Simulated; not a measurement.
# The cost of calculations on C6H3NOSe

C6H3NOSe (SMILES N#Cc1c[se]ccc1=O) has 12 atoms, and is taken here as neutral and with spin multiplicity 1. A run at the CCSD(T)/def2-SVP level (159 basis functions) finished in 67 s, on 4 threads of an Arm Neoverse V1. Every run below took under five minutes.

Neighbour distances include: C–Se 1.86 to 1.88 Å, C–O 1.22 Å, C–N 1.16 Å, C–C 1.35 to 1.49 Å. Single points, computed with an electronic-structure code. Hardware for each run: 4 threads of an Arm Neoverse V1.

| Method | Basis | Energy (hartree) | Correlation energy (hartree) | HOMO–LUMO gap (eV) | Dipole (D) | Wall time | Notes |
| --- | --- | --- | --- | --- | --- | --- | --- |
| PBE0 | def2-SVPD (228 functions) | −2760.68388 | – | 4.92 | 7.53 | 9.0 s | also forces |
| MP2 | def2-TZVPP (338 functions) | −2759.79822 | −1.60402 | – | – | 14 s | 17 frozen orbitals |
| CCSD(T) | def2-SVP (159 functions) | −2758.89668 | −1.41228 | – | – | 67 s | 17 frozen orbitals |

No ratio to PBE0/def2-SVPD is drawn for MP2/def2-TZVPP or CCSD(T)/def2-SVP, since the runs differ in settings.

Another geometry was used too. Neighbour distances include: C–Se 1.85 to 1.86 Å, C–O 1.22 Å, C–N 1.15 Å, C–C 1.34 to 1.48 Å. Single point, run with an electronic-structure code. Settings: def2-SVP (159 functions); no search from other starts. r²SCAN-D4 took 2.5 s on 4 threads of an Arm Neoverse V1. Result: energy −2761.15928 hartree.

The CCSD(T)/def2-SVP run was launched with `dft run input.yaml --threads 4 --pin off --max-ram 7830MiB --events-out events.jsonl --progress --plain --runs-dir runs`.

Times are wall-clock times, each measured once on a host shared with other jobs, which makes it rough. The times of the program are those of a development build of December 2026. Unless noted, its times include a search for a lower state from other starts. Results belong to these settings; their convergence is not shown here.
